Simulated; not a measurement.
Timings for AuGe6: PBE, RPA@PBE and more

AuGe6 has 7 atoms, and is taken here with a charge of +1 and with spin multiplicity 1. A run at the RPA@PBE/def2-SVP level (224 basis functions) needed 18 s, on 4 threads of an Arm Neoverse V2, building on an earlier run. Every run below took under a minute.

Neighbour distances: Au–Ge 2.55 to 2.64 Å, Ge–Ge 2.54 to 2.93 Å. Single points, run with an electronic-structure code. Settings: no search from other starts; core potential; started from an earlier run. Each one ran with 4 threads of an Arm Neoverse V2.

Method     Basis                      Energy (hartree)  Correlation energy (hartree)  HOMO–LUMO gap (eV)  Wall time  Notes
PBE-D4     def2-SVP (224 functions)   −12594.33160      –                             1.65                6.0 s
r²SCAN-D4  def2-TZVP (328 functions)  −12597.70341      –                             1.83                26 s
PBE0-D4    def2-SVP (224 functions)   −12594.56058      –                             3.01                15 s
MP2        def2-SVP (224 functions)   −12586.98507      −1.74873                      –                   19 s       54 frozen orbitals
RPA@PBE    def2-SVP (224 functions)   −12587.42290      −2.31905                      –                   18 s       54 frozen orbitals

No ratio to PBE-D4/def2-SVP is drawn for the higher levels, because of different settings or a start from an earlier run.

The RPA@PBE/def2-SVP run was launched with:
    dft run in.yaml --threads 4 --pin off --events-out ev --progress --plain --max-ram 4787MiB

Each time is the wall time of a single run on a host shared with other jobs, which makes it rough. The times of the program are those of a development build of December 2026. Results belong to these settings; their convergence is not shown here.
